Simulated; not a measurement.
# Na12I12: results and run times by method

The system is a slab of composition Na12I12. A run at the HSE06 level (24 atoms, 4×3×1 k mesh) needed 53 s, on one NVIDIA GB300 GPU and 8 threads of an Arm Neoverse V2.

Cell: 24 atoms, edges of 4.525, 6.400 and 37.890 Å, angles of 90°. Single points with forces, populations and analysis of states, run with an electronic-structure code. Settings: a 4×3×1 k mesh; no spin polarisation. Hardware for each run: one NVIDIA GB300 GPU and 8 threads of an Arm Neoverse V2.
- r²SCAN (plane waves to 500 eV with PAW): 5.6 s; gap 4.04 eV, largest force 0.059 eV/Å
- HSE06 (plane waves to 420 eV with PAW): 53 s; gap 4.28 eV, largest force 0.075 eV/Å

No ratio is drawn from the two times, since the runs differ in settings.

The HSE06 run was launched with `dft run in.yaml --threads 8 --pin off --max-ram 118750MiB --runs-dir r --events-out ev --progress --plain --backend cuda --devices 0,`.

Each time is the wall time of a single run on a shared host, where other jobs can slow it. Other jobs may have used the GPU too. The times of the program are those of a development build of December 2026. Gaps lie between the cell's highest filled and lowest empty level on the k mesh. Results belong to these settings; their convergence is not shown here.
